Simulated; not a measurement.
# What PBE and B2PLYP cost for C9H9CuN2

C9H9CuN2 has 21 atoms, and is taken here with a charge of −1 and with spin multiplicity 2. A run at the B2PLYP/def2-TZVP level (440 basis functions) took 45 s, on 4 threads of an Intel Xeon 6975P-C (Granite Rapids), building on an earlier run. Every run below took under five minutes.

Neighbour distances include: Cu–C 1.90 to 1.91 Å, C–N 1.37 to 1.39 Å, C–C 1.37 to 1.42 Å, N–H 1.02 Å. Single points, computed with an electronic-structure code. Settings: def2-TZVP (440 functions); unrestricted; no search from other starts. Each run used 4 threads of an Intel Xeon 6975P-C (Granite Rapids).

| Method | Energy (hartree) | Wall time | Notes |
| --- | --- | --- | --- |
| PBE-D4 | −2097.75015 | 54 s | started from an earlier run |
| PBE0-D4 | −2097.75677 | 59 s |  |
| B2PLYP | −2097.82476 | 45 s | 20 frozen orbitals; started from an earlier run |

No ratio to PBE-D4 is drawn for PBE0-D4 or B2PLYP, because of different settings or a start from an earlier run. The highest filled level lies above zero in at least one run, where the extra charge is then held only by the finite basis.

The B2PLYP run was launched with `dft run in.yaml --threads 4 --pin off --events-out ev --progress --plain --max-ram 6963MiB`.

Each time is the wall time of a single run on a host shared with other jobs, which makes it rough. The program was a development build of December 2026, and later builds may differ in speed. The results hold for the settings shown, and need not be converged.
